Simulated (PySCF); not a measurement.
# C5H6BNO3: results and run times by method

C5H6BNO3 (SMILES [H]N=Cc1ccc(B(O)O)o1) has 16 atoms, and is taken here as neutral and with spin multiplicity 1. An NMR calculation at the PBE0/pcSseg-1 level (200 basis functions) took 44 s in PySCF, on 1 thread of an Intel Xeon Platinum 8488C (Sapphire Rapids). Every run below took under a minute.

Neighbour distances include: C–O 1.35 Å, C–N 1.26 Å, B–O 1.35 to 1.36 Å, C–C 1.38 to 1.45 Å. NMR calculations, run with PySCF 2.14.0 (with in-house routines). Settings: density fitting. Each run used 1 thread of an Intel Xeon Platinum 8488C (Sapphire Rapids).
- B97-D (def2-SVP, 170 functions): 33 s; mean C shielding 58.9 ppm, mean H shielding 25.40 ppm, HOMO–LUMO gap 3.47 eV
- PBE0 (pcSseg-1, 200 functions; also field gradients and fields on a grid): 44 s; mean C shielding 40.3 ppm, mean H shielding 24.86 ppm, HOMO–LUMO gap 5.23 eV

No ratio is drawn from the two times, since the runs differ in settings.

Each time is the wall time of a single run on a host shared with other jobs, which makes it rough. Results belong to these settings; their convergence is not shown here.
